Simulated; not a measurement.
# C10H14O4 at 2 levels of theory: results, times and hardware

C10H14O4 has 28 atoms, and is taken here with a charge of +1 and with spin multiplicity 2. A run at the r²SCAN+rVV10/aug-cc-pVDZ level (448 basis functions) took 22 s, on one NVIDIA H100 GPU and 11 threads of an AMD EPYC 7R13 (Zen 3). Every run below took under a minute.

Neighbour distances: C–O 1.20 to 1.45 Å, C–C 1.33 to 1.54 Å, C–H 1.08 to 1.10 Å. Single points, computed with an electronic-structure code. Each run used one NVIDIA H100 GPU and 11 threads of an AMD EPYC 7R13 (Zen 3).
- r²SCAN+rVV10 (aug-cc-pVDZ, 448 functions; restricted open-shell): 22 s; energy −689.63823 hartree
- HF (cc-pVTZ-DK, 616 functions; unrestricted): 10 s; energy −686.57607 hartree

No cost ratio is given, since the runs differ in settings.

The r²SCAN+rVV10/aug-cc-pVDZ run was launched with `dft run in.yaml --threads 11 --pin off --events-out ev --progress --plain --max-ram 166912MiB --backend cuda --devices 0, --max-vram 75GiB`.

Each time is the wall time of a single run on a host shared with other jobs, which makes it rough. The times of the program are those of a development build of December 2026. Unless noted, its times include a search for a lower state from other starts. The results hold for the settings shown, and need not be converged.
